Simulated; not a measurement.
# CH2OSi2 at 2 levels of theory: results, times and hardware

CH2OSi2 (SMILES O=[Si]1C[Si]1) has 6 atoms, and is taken here as neutral and with spin multiplicity 1. A run at the r²SCAN-D4/def2-SVP level (74 basis functions) took 0.88 s, on 1 thread of an Intel Xeon 6975P-C (Granite Rapids).

Neighbour distances: Si–Si 2.30 Å, Si–O 1.52 Å, Si–C 1.92 to 1.98 Å, C–H 1.09 Å. Single points, computed with an electronic-structure code. Each one ran with 1 thread of an Intel Xeon 6975P-C (Granite Rapids).
- r²SCAN-D4 (def2-SVP, 74 functions; no search from other starts): 0.88 s; energy −693.02782 hartree
- HF (STO-3G, 30 functions): 0.14 s; energy −683.42137 hartree

No ratio is drawn from the two times, since the runs differ in settings.

The r²SCAN-D4/def2-SVP run was launched with `dft run input.yaml --threads 1 --pin off --max-ram 2610MiB --events-out events.jsonl --progress --plain --runs-dir runs`.

Times are wall-clock times, each measured once on a host shared with other jobs, which makes it rough. The times of the program are those of a development build of December 2026. Unless noted, its times include a search for a lower state from other starts. The results hold for the settings shown, and need not be converged.
